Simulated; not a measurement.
# C5H7F3 at 3 levels of theory: results, times and hardware

C5H7F3 (SMILES CC(C)=CC(F)(F)F) has 15 atoms, and is taken here as neutral and with spin multiplicity 1. A run at the CCSD(T)/def2-SVP level (147 basis functions) took 50 s, on 4 threads of an Arm Neoverse V1.

Neighbour distances: C–F 1.34 to 1.35 Å, C–C 1.35 to 1.50 Å, C–H 1.09 to 1.10 Å. Single points, run with an electronic-structure code. Hardware for each run: 4 threads of an Arm Neoverse V1.
- MP2 (def2-TZVPP, 346 functions; 8 frozen orbitals): 9.6 s; energy −493.50807 hartree, correlation energy −1.57134 hartree
- CCSD(T) (def2-SVP, 147 functions; 8 frozen orbitals): 50 s; energy −492.67288 hartree, correlation energy −1.32235 hartree

No cost ratio is given, since the runs differ in settings.

Another geometry was used too. Neighbour distances: C–F 1.34 to 1.35 Å, C–C 1.33 to 1.49 Å, C–H 1.08 to 1.09 Å. Single point, computed with an electronic-structure code. Settings: def2-SVP (147 functions); no search from other starts. r²SCAN-D4 took 2.0 s on 4 threads of an Arm Neoverse V1. Result: energy −493.65878 hartree.

The CCSD(T)/def2-SVP run was launched with `dft run input.yaml --threads 4 --pin off --max-ram 7830MiB --events-out events.jsonl --progress --plain --runs-dir runs`.

Each time is the wall time of a single run on a shared host, where other jobs can slow it. The program was a development build of December 2026, and later builds may differ in speed. Unless noted, its times include a search for a lower state from other starts. The results hold for the settings shown, and need not be converged.
